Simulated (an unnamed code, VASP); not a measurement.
# SrIBr: results and run times by method

The system is a crystal of composition SrIBr. A relaxation of cell and atoms at the r²SCAN+rVV10 level (6 atoms, 4×4×4 k mesh) finished in 70 min in VASP, with 1 MPI rank on an Intel Xeon.

Starting cell: 6 atoms, space group Pmmn, edges of 5.291, 5.484 and 7.635 Å, angles of 90°, 36.92 Å³ per atom. Relaxation of cell and atoms, computed with VASP 6.6.1. Settings: plane waves to 550 eV with PAW (Br, I, Sr_sv); a 4×4×4 k mesh; no spin polarisation. r²SCAN+rVV10 took 70 min with 1 MPI rank on an Intel Xeon. Result: relaxed volume 37.94 Å³/atom, gap 3.57 eV.

The time of r²SCAN+rVV10 includes a first relaxation with PBE, which took 42 min.

Starting cell: 6 atoms, space group Pmmn, edges of 4.301, 4.955 and 10.851 Å, angles of 90°, 38.54 Å³ per atom. Relaxation of cell and atoms, run with the unnamed code. Settings: plane waves to 420 eV with PAW; a 6×4×2 k mesh; no spin polarisation; PBEsol. Result: relaxed volume 36.92 Å³/atom, gap 3.08 eV.

Each step of the r²SCAN+rVV10 run was launched with `mpirun -np 1 vasp_std > vasp.out`.

Each time is the wall time of a single run on a shared host, where other jobs can slow it. The unnamed code was a development build of December 2026. Gaps are read on the k mesh, which can miss the band edges. The results hold for the settings shown, and need not be converged.
